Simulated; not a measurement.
# How long does PBE0 take for C51H35F3O?

C51H35F3O has 90 atoms, and is taken here with a charge of −1 and with spin multiplicity 2. A run at the PBE0-D4/def2-SVP level (945 basis functions) took 32 s, on one NVIDIA H100 GPU and 4 threads of an AMD EPYC 7R13 (Zen 3). Every run below took under a minute.

Neighbour distances: C–F 1.31 to 1.35 Å, C–O 1.35 to 1.41 Å, C–C 1.35 to 1.48 Å, C–H 1.09 to 1.11 Å. Single points, computed with an electronic-structure code. Settings: def2-SVP (945 functions); unrestricted; no search from other starts; density fitting. Hardware for each run: one NVIDIA H100 GPU and 4 threads of an AMD EPYC 7R13 (Zen 3).
- PBE-D4 (started from an earlier run): 14 s; energy −2334.93369 hartree
- PBE0-D4: 32 s; energy −2335.08817 hartree

No ratio is drawn from the two times, since the runs differ in settings.

The PBE0-D4 run was launched with `dft run in.yaml --threads 4 --pin off --events-out ev --progress --plain --max-ram 66560MiB --backend cuda --devices 0, --max-vram 37GiB`.

Times are wall-clock times, each measured once on a shared host, where other jobs can slow it. Other jobs may have used the GPU too. The program was a development build of December 2026, and later builds may differ in speed. Results belong to these settings; their convergence is not shown here.
